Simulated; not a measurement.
# Timings for Al3P3H12: PBE and PBE0

Al3P3H12 has 18 atoms, and is taken here as neutral and with spin multiplicity 3, which need not be its ground state. A run at the PBE0-D4/def2-TZVP level (294 basis functions) finished in 22 s, on 4 threads of an Intel Xeon 6975P-C (Granite Rapids). Every run below took under a minute.

Neighbour distances: Al–P 2.44 Å, P–H 1.42 Å, Al–H 1.59 Å. Single points, computed with an electronic-structure code. Settings: def2-TZVP (294 functions); unrestricted; no search from other starts. Hardware for each run: 4 threads of an Intel Xeon 6975P-C (Granite Rapids).
- PBE-D4 (started from an earlier run): 22 s; energy −1757.61233 hartree
- PBE0-D4: 22 s; energy −1757.76674 hartree

No ratio is drawn from the two times, since the runs differ in settings.

The PBE0-D4 run was launched with `dft run in.yaml --threads 4 --pin off --events-out ev --progress --plain --max-ram 4787MiB`.

Times are wall-clock times, each measured once on a host shared with other jobs, which makes it rough. The times of the program are those of a development build of December 2026. Results belong to these settings; their convergence is not shown here.
